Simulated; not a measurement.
LiSiOF at 2 levels of theory: results, times and hardware

LiSiOF (SMILES F[Si+]1[Li-][O]1) has 4 atoms, and is taken here as neutral and with spin multiplicity 3, which need not be its ground state. A run at the r²SCAN-D4/def2-SVP level (55 basis functions) needed 4.5 s, on 1 thread of an Intel Xeon at 2.5 GHz (Skylake/Cascade Lake).

Neighbour distances: Si–F 1.65 Å, Si–O 1.56 Å, Li–Si 2.51 Å, Li–O 1.83 Å. Single points, run with an electronic-structure code. Settings: unrestricted. Hardware for each run: 1 thread of an Intel Xeon at 2.5 GHz (Skylake/Cascade Lake).

Method     Basis                    Energy (hartree)  Wall time  Notes
r²SCAN-D4  def2-SVP (55 functions)  −471.76475        4.5 s      no search from other starts
HF         STO-3G (24 functions)    −464.81188        1.3 s

No ratio is drawn from the two times, since the runs differ in settings.

The r²SCAN-D4/def2-SVP run was launched with:
    dft run input.yaml --threads 1 --pin off --max-ram 2610MiB --events-out events.jsonl --progress --plain --runs-dir runs

Each time is the wall time of a single run on a host shared with other jobs, which makes it rough. The program was a development build of December 2026, and later builds may differ in speed. Unless noted, its times include a search for a lower state from other starts. Results belong to these settings; their convergence is not shown here.
